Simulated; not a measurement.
C7H17Al at 7 levels of theory: results, times and hardware

C7H17Al has 25 atoms, and is taken here as neutral and with spin multiplicity 1. A run at the RPA@PBE/def2-TZVP level (356 basis functions) finished in 14 s, on 4 threads of an Arm Neoverse V2, building on an earlier run.

Neighbour distances: Al–C 1.97 to 1.99 Å, C–C 1.53 Å, C–H 1.10 to 1.11 Å. Single points, computed with an electronic-structure code. Settings: def2-TZVP (356 functions); no search from other starts; started from an earlier run. Each one ran with 4 threads of an Arm Neoverse V2.

Method      Energy (hartree)  Correlation energy (hartree)  HOMO–LUMO gap (eV)  Dipole (D)  Wall time  Notes
PBE-D4      −518.99071        –                             4.13                0.17        6.0 s      also forces
r²SCAN-D4   −519.31310        –                             4.67                –           8.5 s
PBE0-D4     −519.06891        –                             6.12                –           8.0 s
r²SCAN0-D4  −519.29054        –                             6.43                –           12 s
B2PLYP      −519.10723        –                             –                   –           14 s       12 frozen orbitals
MP2         −518.26486        −1.27665                      –                   –           8.5 s      12 frozen orbitals
RPA@PBE     −519.08689        −2.17466                      –                   –           14 s       12 frozen orbitals

No ratio to PBE-D4 is drawn for the higher levels, since the runs differ in settings.

The RPA@PBE run was launched with:
    dft run in.yaml --threads 4 --pin off --events-out ev --progress --plain --max-ram 4787MiB

Each time is the wall time of a single run on a host shared with other jobs, which makes it rough. The times of the program are those of a development build of December 2026. The results hold for the settings shown, and need not be converged.
